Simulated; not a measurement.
Timings for BeSn2S3: PBE and r²SCAN

The system is a crystal of composition BeSn2S3. A run at the r²SCAN level (6 atoms, 6×6×6 k mesh) finished in 18 s, on 1 thread of an Intel Xeon Platinum 8559C (Emerald Rapids).

Cell: 6 atoms, space group P31m, edges of 6.391, 6.391 and 4.526 Å, angles of 90°, 90° and 120°, 26.68 Å³ per atom. Single points with forces and stress, run with an electronic-structure code. Settings: a 6×6×6 k mesh; no spin polarisation. Each run used 1 thread of an Intel Xeon Platinum 8559C (Emerald Rapids).

Method  Basis        Gap (eV)  Pressure (GPa)  Largest force (eV/Å)  Wall time  Notes
PBE     PAW, 420 eV  1.22      0.0             0.002                 1.7 min    also bands on a path, DOS, Bader charges, populations and fields on a grid
r²SCAN  PAW, 500 eV  1.45      −1.1            0.260                 18 s

No cost ratio is given, since the runs differ in settings.

The r²SCAN run was launched with:
    dft run input.yaml --threads 1 --pin off --max-ram 2560MiB --backend cpu --events-out ev --progress --plain --runs-dir out

Each time is the wall time of a single run on a shared host, where other jobs can slow it. The times of the program are those of a development build of December 2026. Gaps are read on the k mesh, which can miss the band edges. The results hold for the settings shown, and need not be converged.
